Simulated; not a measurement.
# The cost of calculations on C2H4NSi

C2H4NSi (SMILES NCC#[Si-]) has 8 atoms, and is taken here with a charge of −1 and with spin multiplicity 1. A run at the CCSD(T)/def2-TZVPPD level (227 basis functions) needed 84 s, on 2 threads of an AMD EPYC 7B13 (Zen 3). Every run below took under five minutes.

Neighbour distances include: Si–C 1.64 Å, C–N 1.49 Å, C–C 1.46 Å, N–H 1.02 Å. Single points, computed with an electronic-structure code. Settings: def2-TZVPPD (227 functions). Each one ran with 2 threads of an AMD EPYC 7B13 (Zen 3).

| Method | Energy (hartree) | Correlation energy (hartree) | HOMO–LUMO gap (eV) | Wall time | Notes |
| --- | --- | --- | --- | --- | --- |
| PBE-D4 | −422.55749 | – | – | 2.7 s |  |
| r²SCAN-D4 | −422.75920 | – | – | 5.5 s |  |
| B3LYP-D4 | −422.90004 | – | – | 3.7 s |  |
| PBE0-D4 | −422.58545 | – | 4.31 | 3.7 s |  |
| ωB97M-V | −422.78720 | – | – | 10 s |  |
| CCSD(T) | −422.14416 | −0.73693 | – | 84 s | 8 frozen orbitals |

With matching settings and hardware, r²SCAN-D4 took about 2.0 times as long as PBE-D4, ωB97M-V about 3.7 times and CCSD(T) about 31 times.

The CCSD(T) run was launched with `dft run in.yaml --threads 2 --pin off --events-out ev --progress --plain --max-ram 4352MiB`.

Times are wall-clock times, each measured once on a shared host, where other jobs can slow it. The times of the program are those of a development build of December 2026. Unless noted, its times include a search for a lower state from other starts. The results hold for the settings shown, and need not be converged.
